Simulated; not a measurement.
# How long does B3LYP take for CHNSe?

CHNSe has 4 atoms, and is taken here as neutral and with spin multiplicity 1. A geometry optimisation at the B3LYP/def2-SVP level (65 basis functions) needed 14 s, on 1 thread of an Intel Xeon 6975P-C (Granite Rapids).

Neighbour distances at the start: C–Se 1.68 Å, C–N 1.20 Å, C–H 1.09 Å. Geometry optimisation, run with an electronic-structure code. Settings: def2-SVP (65 functions). B3LYP took 14 s on 1 thread of an Intel Xeon 6975P-C (Granite Rapids). Result: energy −2494.66334 hartree, dipole 2.29 D.

Neighbour distances at the start: C–Se 1.92 Å, C–N 1.21 Å, C–H 1.09 Å. Geometry optimisation, computed with an electronic-structure code. Settings: def2-SVP (65 functions). PBE took 26 s on 1 thread of an Intel Xeon at 2.5 GHz (Skylake/Cascade Lake). Result: energy −2494.16694 hartree, dipole 2.04 D.

The B3LYP run was launched with `dft run input.yaml --threads 1 --pin off --max-ram 2048MiB --backend cpu --events-out ev --progress --plain --runs-dir out`.

Each time is the wall time of a single run on a host shared with other jobs, which makes it rough. The program was a development build of December 2026, and later builds may differ in speed. Unless noted, its times include a search for a lower state from other starts. The results hold for the settings shown, and need not be converged.
